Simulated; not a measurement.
Timings for C4H4O2S: r²SCAN, CCSD(T) and more

C4H4O2S (SMILES Oc1ccoc1S) has 11 atoms, and is taken here as neutral and with spin multiplicity 1. A run at the CCSD(T)/def2-SVP level (122 basis functions) finished in 29 s, on 2 threads of an Arm Neoverse V2. Every run below took under a minute.

Neighbour distances include: C–S 1.73 Å, C–O 1.34 to 1.38 Å, C–C 1.37 to 1.43 Å, S–H 1.36 Å. Single points, computed with an electronic-structure code. Hardware for each run: 2 threads of an Arm Neoverse V2.

Method   Basis                       Energy (hartree)  Correlation energy (hartree)  Wall time  Notes
MP2      def2-TZVPP (284 functions)  −702.41293        −1.27301                      13 s       11 frozen orbitals
CCSD(T)  def2-SVP (122 functions)    −701.73975        −1.09319                      29 s       11 frozen orbitals

No cost ratio is given, since the runs differ in settings.

Another geometry was used too. Neighbour distances include: C–S 1.75 Å, C–O 1.35 to 1.36 Å, C–C 1.36 to 1.42 Å, S–H 1.33 Å. Single point, run with an electronic-structure code. Settings: def2-SVP (122 functions); no search from other starts. r²SCAN-D4 took 2.9 s on 2 threads of an Arm Neoverse V2. Result: energy −702.88876 hartree, HOMO–LUMO gap 4.27 eV.

The CCSD(T)/def2-SVP run was launched with:
    dft run input.yaml --threads 2 --pin off --max-ram 5220MiB --events-out events.jsonl --progress --plain --runs-dir runs

Times are wall-clock times, each measured once on a host shared with other jobs, which makes it rough. The times of the program are those of a development build of December 2026. Unless noted, its times include a search for a lower state from other starts. The results hold for the settings shown, and need not be converged.
